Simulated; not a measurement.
# Ge2Si2H10: results and run times by method

Ge2Si2H10 (SMILES [SiH3][GeH]([SiH3])[GeH3]) has 14 atoms, and is taken here as neutral and with spin multiplicity 1. A run at the CCSD(T)/def2-SVP level (150 basis functions) needed 70 s, on 2 threads of an Intel Xeon at 2.5 GHz (Skylake/Cascade Lake).

Neighbour distances: Ge–Ge 2.44 Å, Ge–Si 2.39 Å, Ge–H 1.54 to 1.55 Å, Si–H 1.49 Å. Single points, run with an electronic-structure code. Hardware for each run: 2 threads of an Intel Xeon at 2.5 GHz (Skylake/Cascade Lake).
- PBE0 (def2-SVPD, 204 functions; also forces): 26 s; energy −4737.53009 hartree, HOMO–LUMO gap 7.45 eV, dipole 0.13 D
- MP2 (def2-TZVPP, 320 functions; 28 frozen orbitals): 36 s; energy −4735.23620 hartree, correlation energy −0.78715 hartree
- CCSD(T) (def2-SVP, 150 functions; 28 frozen orbitals): 70 s; energy −4734.47600 hartree, correlation energy −0.76166 hartree

No ratio to PBE0/def2-SVPD is drawn for MP2/def2-TZVPP or CCSD(T)/def2-SVP, since the runs differ in settings.

Another geometry was used too. Neighbour distances: Ge–Ge 2.41 Å, Ge–Si 2.36 Å, Ge–H 1.51 to 1.53 Å, Si–H 1.46 Å. Single point, computed with an electronic-structure code. Settings: def2-SVP (150 functions); no search from other starts. r²SCAN-D4 took 6.3 s on 2 threads of an Intel Xeon at 2.5 GHz (Skylake/Cascade Lake). Result: energy −4738.22906 hartree, HOMO–LUMO gap 6.31 eV.

The CCSD(T)/def2-SVP run was launched with `dft run input.yaml --threads 2 --pin off --max-ram 5220MiB --events-out events.jsonl --progress --plain --runs-dir runs`.

Times are wall-clock times, each measured once on a shared host, where other jobs can slow it. The times of the program are those of a development build of December 2026. Unless noted, its times include a search for a lower state from other starts. Results belong to these settings; their convergence is not shown here.
